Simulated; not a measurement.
The cost of calculations on EuRh2

The system is a crystal of composition EuRh2. A relaxation of cell and atoms at the r²SCAN level (6 atoms, 8×8×8 k mesh) needed 74 s, on 8 threads of an Arm Neoverse V1. Every run below took under five minutes.

Starting cell: 6 atoms, space group Fd-3m, edges of 5.337 Å, angles of 60°, 17.91 Å³ per atom. Relaxations of cell and atoms, computed with an electronic-structure code. Further output: populations. Settings: an 8×8×8 k mesh; spin-polarised.

Method  Basis        Relaxed volume (Å³/atom)  Gap (eV)  Net moment (μB)  Wall time  Hardware                                              Notes
PBE     PAW, 420 eV  18.54                     none      12.68            30 s       8 threads, Intel Xeon Platinum 8259CL (Cascade Lake)
PBEsol  PAW, 420 eV  17.62                     none      12.61            36 s       8 threads, Arm Neoverse V1                            also fields on a grid
r²SCAN  PAW, 500 eV  18.19                     none      12.63            74 s       8 threads, Arm Neoverse V1                            also fields on a grid

No ratio to PBE is drawn for r²SCAN, since the runs differ in hardware and settings.

The r²SCAN run was launched with:
    dft run input.yaml --threads 8 --pin off --max-ram 14336MiB --backend cpu --events-out ev --progress --plain --runs-dir out

Each time is the wall time of a single run on a host shared with other jobs, which makes it rough. The times of the program are those of a development build of December 2026. Some runs may not have reached the lowest state. Results belong to these settings; their convergence is not shown here.
